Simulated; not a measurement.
# CH3F3MoO2: results and run times by method

CH3F3MoO2 has 10 atoms, and is taken here as neutral and with spin multiplicity 1. A run at the r²SCAN-D4/def2-SVP level (130 basis functions) needed 3.3 s, on 2 threads of an Arm Neoverse V1.

Neighbour distances include: Mo–F 1.78 to 1.80 Å, Mo–O 1.71 to 2.00 Å, Mo–C 2.01 Å, C–O 1.26 Å. No bond of normal length joins CH2F2MoO2 and HF, which come within 1.65 Å. Single points, run with an electronic-structure code. Each one ran with 2 threads of an Arm Neoverse V1.

| Method | Basis | Energy (hartree) | HOMO–LUMO gap (eV) | Wall time | Notes |
| --- | --- | --- | --- | --- | --- |
| r²SCAN-D4 | def2-SVP (130 functions) | −557.56505 | 1.17 | 3.3 s | no search from other starts; core potential |
| HF | STO-3G (60 functions) | −4416.90825 | – | 1.1 s |  |

No ratio is drawn from the two times, since the runs differ in settings.

The r²SCAN-D4/def2-SVP run was launched with `dft run input.yaml --threads 2 --pin off --max-ram 6090MiB --events-out events.jsonl --progress --plain --runs-dir runs`.

Times are wall-clock times, each measured once on a shared host, where other jobs can slow it. The times of the program are those of a development build of December 2026. Unless noted, its times include a search for a lower state from other starts. Results belong to these settings; their convergence is not shown here.
